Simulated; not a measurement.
The cost of calculations on C5H7F2

C5H7F2 (SMILES CC=C[C+](F)CF) has 14 atoms, and is taken here with a charge of +1 and with spin multiplicity 1. A run at the CCSD(T)/def2-SVP level (133 basis functions) took 22 s, on 4 threads of an Arm Neoverse V1.

Neighbour distances: C–F 1.29 to 1.34 Å, C–C 1.38 to 1.48 Å, C–H 1.09 to 1.11 Å. Single points, run with an electronic-structure code. Each run used 4 threads of an Arm Neoverse V1.

Method   Basis                       Energy (hartree)  Correlation energy (hartree)  Wall time  Notes
MP2      def2-TZVPP (315 functions)  −393.43529        −1.27699                      5.7 s      7 frozen orbitals
CCSD(T)  def2-SVP (133 functions)    −392.79229        −1.10029                      22 s       7 frozen orbitals

No ratio is drawn from the two times, since the runs differ in settings.

Another geometry was used too. Neighbour distances: C–F 1.31 to 1.35 Å, C–C 1.38 to 1.47 Å, C–H 1.08 to 1.10 Å. Single point, run with an electronic-structure code. Settings: def2-SVP (133 functions); no search from other starts. r²SCAN-D4 took 1.6 s on 4 threads of an Arm Neoverse V1. Result: energy −393.60634 hartree.

The CCSD(T)/def2-SVP run was launched with:
    dft run input.yaml --threads 4 --pin off --max-ram 7830MiB --events-out events.jsonl --progress --plain --runs-dir runs

Times are wall-clock times, each measured once on a shared host, where other jobs can slow it. The program was a development build of December 2026, and later builds may differ in speed. Unless noted, its times include a search for a lower state from other starts. The results hold for the settings shown, and need not be converged.
